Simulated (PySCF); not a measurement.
# The cost of calculations on C5H4F2O3

C5H4F2O3 (SMILES O=C1OCC=C1OC(F)F) has 14 atoms, and is taken here as neutral and with spin multiplicity 1. An NMR calculation at the PBE0/pcSseg-1 level (190 basis functions) took 22 s in PySCF, on 1 thread of an Arm Neoverse V2. Every run below took under a minute.

Neighbour distances: C–F 1.34 to 1.35 Å, C–O 1.20 to 1.42 Å, C–C 1.34 to 1.50 Å, C–H 1.07 to 1.10 Å. NMR calculations, run with PySCF 2.14.0 (with in-house routines). Settings: pcSseg-1 (190 functions); density fitting. Each run used 1 thread of an Arm Neoverse V2.
- PBE: 33 s; mean C shielding 53.8 ppm, mean H shielding 25.19 ppm, HOMO–LUMO gap 4.19 eV
- PBE0 (also field gradients): 22 s; mean C shielding 57.8 ppm, mean H shielding 25.36 ppm, HOMO–LUMO gap 6.41 eV

No ratio is drawn from the two times, since the runs differ in settings.

Times are wall-clock times, each measured once on a host shared with other jobs, which makes it rough. The results hold for the settings shown, and need not be converged.
